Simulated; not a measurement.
# Timings for SnAsH3Te: HF and r²SCAN

SnAsH3Te (SMILES [AsH2][SnH]=[Te]) has 6 atoms, and is taken here as neutral and with spin multiplicity 1. A run at the r²SCAN-D4/def2-SVP level (99 basis functions) finished in 1.1 s, on 1 thread of an AMD EPYC 9R45 (Zen 5). Every run below took under ten seconds.

Neighbour distances: Sn–Te 2.57 Å, Sn–As 2.65 Å, Sn–H 1.83 Å, As–H 1.51 Å. Single points, run with an electronic-structure code. Each one ran with 1 thread of an AMD EPYC 9R45 (Zen 5).
- r²SCAN-D4 (def2-SVP, 99 functions; no search from other starts; core potential): 1.1 s; energy −2719.91863 hartree
- HF (STO-3G, 75 functions): 0.76 s; energy −14721.49819 hartree

No ratio is drawn from the two times, since the runs differ in settings.

The r²SCAN-D4/def2-SVP run was launched with `dft run input.yaml --threads 1 --pin off --max-ram 2610MiB --events-out events.jsonl --progress --plain --runs-dir runs`.

Times are wall-clock times, each measured once on a host shared with other jobs, which makes it rough. The program was a development build of December 2026, and later builds may differ in speed. Unless noted, its times include a search for a lower state from other starts. Results belong to these settings; their convergence is not shown here.
